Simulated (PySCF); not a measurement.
Timings for NbNH3Cl5: PBE, CCSD(T) and more

NbNH3Cl5 has 10 atoms, and is taken here as neutral and with spin multiplicity 1. A run at the CCSD(T)/def2-SVP level (150 basis functions) took 89 s in PySCF, on 8 threads of an AMD EPYC 9R45 (Zen 5).

Neighbour distances: Nb–Cl 2.24 to 3.03 Å, Nb–N 2.05 Å, Cl–H 1.38 Å, N–H 1.01 Å. The geometry comes from a search for a transition state. Single points, run with PySCF 2.14.0. Settings: density fitting; core potential. Hardware for each run: 8 threads of an AMD EPYC 9R45 (Zen 5).

Method     Basis                       Energy (hartree)  Correlation energy (hartree)  HOMO–LUMO gap (eV)  Dipole (D)  Wall time  Notes
PBE-D4     def2-TZVPP (339 functions)  −2413.95963       –                             2.64                2.91        14 s
SVWN5      def2-TZVPP (339 functions)  −2406.98143       –                             2.65                2.94        11 s
r²SCAN-D4  def2-TZVPP (339 functions)  −2414.78567       –                             2.94                3.03        20 s
B3LYP-D4   def2-TZVPP (339 functions)  −2415.02661       –                             4.15                2.97        12 s
PBE0-D4    def2-TZVPP (339 functions)  −2414.09063       –                             4.58                3.01        12 s
ωB97M-V    def2-TZVPP (339 functions)  −2414.67645       –                             8.72                2.99        42 s
B2PLYP     def2-TZVPP (339 functions)  −2414.13546       –                             –                   –           11 s       26 frozen orbitals
MP2        def2-TZVPP (339 functions)  −2412.06682       −1.68967                      –                   –           6.3 s      26 frozen orbitals
CCSD(T)    def2-SVP (150 functions)    −2410.80690       −1.30388                      –                   –           89 s       26 frozen orbitals

With matching settings and hardware, ωB97M-V/def2-TZVPP took about 3.0 times as long as PBE-D4/def2-TZVPP, B2PLYP/def2-TZVPP about 0.81 times and MP2/def2-TZVPP about 0.45 times. A ratio under one can come from fewer iterations or a quieter host. No ratio to PBE-D4/def2-TZVPP is drawn for CCSD(T)/def2-SVP, since the runs differ in settings.

The CCSD(T)/def2-SVP run was launched with:
    python input.py

Each time is the wall time of a single run on a host shared with other jobs, which makes it rough. The results hold for the settings shown, and need not be converged.
